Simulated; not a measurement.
Ni2Ge at 2 levels of theory: results, times and hardware

The system is a crystal of composition Ni2Ge. A run at the r²SCAN level (6 atoms, 10×10×6 k mesh) needed 76 s, on 1 thread of an Arm Neoverse V1.

Cell: 6 atoms, space group P4/nmm, edges of 3.531, 3.531 and 6.029 Å, angles of 90°, 12.53 Å³ per atom. Single points with forces and stress, computed with an electronic-structure code. Settings: a 10×10×6 k mesh; no spin polarisation. Each run used 1 thread of an Arm Neoverse V1.

Method  Basis        Gap (eV)  Pressure (GPa)  Largest force (eV/Å)  Wall time  Notes
PBE     PAW, 420 eV  none      0.0             0.001                 2.3 min    also bands on a path, DOS, Bader charges, populations and fields on a grid
r²SCAN  PAW, 500 eV  none      −6.0            0.170                 76 s

No cost ratio is given, since the runs differ in settings.

The r²SCAN run was launched with:
    dft run input.yaml --threads 1 --pin off --max-ram 2560MiB --backend cpu --events-out ev --progress --plain --runs-dir out

Each time is the wall time of a single run on a host shared with other jobs, which makes it rough. The times of the program are those of a development build of December 2026. The results hold for the settings shown, and need not be converged.
